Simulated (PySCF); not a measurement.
# CBF5Ga: results and run times by method

CBF5Ga (SMILES FB(F)C(F)(F)F.[Ga+]) has 8 atoms, and is taken here with a charge of +1 and with spin multiplicity 1. A run at the PBE0-D3(BJ)/def2-TZVP level (265 basis functions) took 14 s in PySCF, on 1 thread of an Intel Xeon Platinum 8581C (Emerald Rapids).

Neighbour distances: C–F 1.30 to 1.37 Å, B–F 1.29 to 1.30 Å, B–C 1.62 Å. No bond of normal length joins CBF5 and Ga, which come within 2.58 Å. Single points, computed with PySCF 2.14.0 (with in-house routines). Settings: density fitting.

| Method | Basis | Energy (hartree) | HOMO–LUMO gap (eV) | Wall time | Hardware |
| --- | --- | --- | --- | --- | --- |
| BLYP-D3(BJ) | def2-SVP (130 functions) | −2486.26172 | 4.81 | 15 s | 1 thread, Arm Neoverse N1 |
| TPSS-D3(BJ) | 6-31G (90 functions) | −2486.42638 | 5.43 | 15 s | 1 thread, Arm Neoverse N1 |
| CAM-B3LYP-D3(BJ) | def2-TZVP (265 functions) | −2487.13406 | 9.93 | 21 s | 1 thread, Intel Xeon Platinum 8581C (Emerald Rapids) |
| LC-ωPBE | def2-TZVP (265 functions) | −2486.56110 | 12.32 | 27 s | 1 thread, Intel Xeon Platinum 8581C (Emerald Rapids) |
| PBE0-D3(BJ) | def2-TZVP (265 functions) | −2486.34845 | 7.51 | 14 s | 1 thread, Intel Xeon Platinum 8581C (Emerald Rapids) |

No ratio to BLYP-D3(BJ)/def2-SVP is drawn for the higher levels, since the runs differ in hardware or settings.

Times are wall-clock times, each measured once on a host shared with other jobs, which makes it rough. The results hold for the settings shown, and need not be converged.
